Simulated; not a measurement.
# How long does CCSD(T) take for KI2?

KI2 has 3 atoms, and is taken here as neutral and with spin multiplicity 4, which need not be its ground state. A run at the CCSD(T)/def2-TZVPP level (133 basis functions) took 36 s, on 4 threads of an Arm Neoverse V2, building on an earlier run. Every run below took under five minutes.

Neighbour distances: I–I 3.04 Å. No bond of normal length joins K and I2, which come within 4.59 Å. Single points, computed with an electronic-structure code. Settings: unrestricted; no search from other starts; core potential; started from an earlier run. Hardware for each run: 4 threads of an Arm Neoverse V2.

| Method | Basis | Energy (hartree) | Correlation energy (hartree) | Wall time | Notes |
| --- | --- | --- | --- | --- | --- |
| PBE-D4 | def2-TZVP (133 functions) | −1195.06883 | – | 4.3 s |  |
| r²SCAN-D4 | def2-TZVP (133 functions) | −1195.49491 | – | 12 s |  |
| HF | def2-TZVP (133 functions) | −1192.45330 | – | 2.4 s |  |
| CAM-B3LYP-D4 | def2-TZVP (133 functions) | −1195.32478 | – | 6.5 s |  |
| PBE0-D4 | def2-TZVP (133 functions) | −1195.15747 | – | 6.0 s |  |
| ωB97M-V | def2-TZVP (133 functions) | −1195.21916 | – | 72 s |  |
| B2PLYP | def2-TZVP (133 functions) | −1194.80884 | – | 13 s | 13 frozen orbitals |
| MP2 | def2-TZVP (133 functions) | −1193.57175 | −1.11846 | 2.8 s | 13 frozen orbitals |
| RPA@PBE | def2-TZVP (133 functions) | −1193.90172 | −1.48992 | 5.5 s | 13 frozen orbitals |
| CCSD(T) | def2-TZVPP (133 functions) | −1193.55967 | −1.10637 | 36 s | 13 frozen orbitals |

No ratio to PBE-D4/def2-TZVP is drawn for the higher levels, because of different settings or a start from an earlier run.

The CCSD(T)/def2-TZVPP run was launched with `dft run in.yaml --threads 4 --pin off --events-out ev --progress --plain --max-ram 3916MiB`.

Each time is the wall time of a single run on a host shared with other jobs, which makes it rough. The times of the program are those of a development build of December 2026. The results hold for the settings shown, and need not be converged.
